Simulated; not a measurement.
How long does MP2 take for Ti4S3?

Ti4S3 has 7 atoms, and is taken here with a charge of +1 and with spin multiplicity 4, which need not be its ground state. A run at the MP2/def2-TZVP level (291 basis functions) needed 95 s, on 4 threads of an Arm Neoverse V2, building on an earlier run. Every run below took under five minutes.

Neighbour distances: Ti–Ti 2.50 to 2.87 Å, Ti–S 2.33 to 2.39 Å. Single points, computed with an electronic-structure code. Settings: def2-TZVP (291 functions); unrestricted; no search from other starts; started from an earlier run. Each run used 4 threads of an Arm Neoverse V2.

Method     Energy (hartree)  Correlation energy (hartree)  Wall time  Notes
LDA        −4580.38248       –                             11 s
PBE-D4     −4591.18701       –                             21 s
r²SCAN-D4  −4592.33622       –                             2.0 min
PBE0-D4    −4591.27389       –                             65 s
MP2        −4588.02154       −1.69515                      95 s       35 frozen orbitals

No ratio to PBE-D4 is drawn for r²SCAN-D4, PBE0-D4 or MP2, because of a start from an earlier run. ⟨S²⟩ of the unrestricted determinant reaches 6.26, against 3.75 for a pure spin state.

The MP2 run was launched with:
    dft run in.yaml --threads 4 --pin off --events-out ev --progress --plain --max-ram 6963MiB

Times are wall-clock times, each measured once on a host shared with other jobs, which makes it rough. The program was a development build of December 2026, and later builds may differ in speed. Results belong to these settings; their convergence is not shown here.
